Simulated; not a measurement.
# CrN2H4: results and run times by method

CrN2H4 has 7 atoms, and is taken here as neutral and with spin multiplicity 3, which need not be its ground state. A run at the RPA@PBE/def2-TZVP level (131 basis functions) needed 10 s, on 2 threads of an Intel Xeon Platinum 8375C (Ice Lake), building on an earlier run. Every run below took under a minute.

Neighbour distances: Cr–N 1.86 Å, N–H 1.01 Å. Single points, computed with an electronic-structure code. Settings: def2-TZVP (131 functions); unrestricted; no search from other starts; started from an earlier run. Hardware for each run: 2 threads of an Intel Xeon Platinum 8375C (Ice Lake).

| Method | Energy (hartree) | Correlation energy (hartree) | Wall time | Notes |
| --- | --- | --- | --- | --- |
| LDA | −1153.24755 | – | 3.4 s |  |
| PBE-D4 | −1156.05837 | – | 5.5 s |  |
| B97M-V | −1156.13592 | – | 25 s |  |
| r²SCAN-D4 | −1156.33298 | – | 9.5 s |  |
| HF | −1154.55225 | – | 6.5 s |  |
| HSE06-D4 | −1156.05310 | – | 12 s |  |
| PBE0-D4 | −1156.06668 | – | 9.5 s |  |
| ωB97M-V | −1156.28732 | – | 41 s |  |
| B2PLYP | −1156.11665 | – | 9.0 s | 7 frozen orbitals |
| MP2 | −1155.34598 | −0.79372 | 9.0 s | 7 frozen orbitals |
| RPA@PBE | −1155.76352 | −1.31417 | 10 s | 7 frozen orbitals |

No ratio to PBE-D4 is drawn for the higher levels, because of a start from an earlier run. ⟨S²⟩ of the unrestricted determinant reaches 3.03, against 2.00 for a pure spin state.

The RPA@PBE run was launched with `dft run in.yaml --threads 2 --pin off --events-out ev --progress --plain --max-ram 4352MiB`.

Each time is the wall time of a single run on a host shared with other jobs, which makes it rough. The times of the program are those of a development build of December 2026. The results hold for the settings shown, and need not be converged.
